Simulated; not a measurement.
Be6O5 at 6 levels of theory: results, times and hardware

Be6O5 has 11 atoms, and is taken here as neutral and with spin multiplicity 1. A run at the CCSD(T)/def2-SVP level (124 basis functions) took 31 s, on 4 threads of an Arm Neoverse V2, building on an earlier run. Every run below took under a minute.

Neighbour distances: Be–O 1.33 to 1.63 Å, Be–Be 2.06 to 2.38 Å. Single points, computed with an electronic-structure code. Settings: no search from other starts; started from an earlier run. Each run used 4 threads of an Arm Neoverse V2.

Method     Basis                      Energy (hartree)  Correlation energy (hartree)  HOMO–LUMO gap (eV)  Dipole (D)  Wall time  Notes
PBE-D4     def2-TZVP (269 functions)  −464.66474        –                             0.00                7.92        4.5 s      also forces
B97M-V     def2-TZVP (269 functions)  −465.25153        –                             0.09                –           14 s
r²SCAN-D4  def2-TZVP (269 functions)  −464.99996        –                             0.14                –           7.5 s
PBE0-D4    def2-TZVP (269 functions)  −464.67141        –                             0.80                –           4.0 s
ωB97M-V    def2-TZVP (269 functions)  −465.11679        –                             3.97                –           15 s
CCSD(T)    def2-SVP (124 functions)   −463.30503        −1.13090                      –                   –           31 s       5 frozen orbitals

No ratio to PBE-D4/def2-TZVP is drawn for the higher levels, since the runs differ in settings.

The CCSD(T)/def2-SVP run was launched with:
    dft run in.yaml --threads 4 --pin off --events-out ev --progress --plain --max-ram 4787MiB

Times are wall-clock times, each measured once on a host shared with other jobs, which makes it rough. The times of the program are those of a development build of December 2026. Results belong to these settings; their convergence is not shown here.
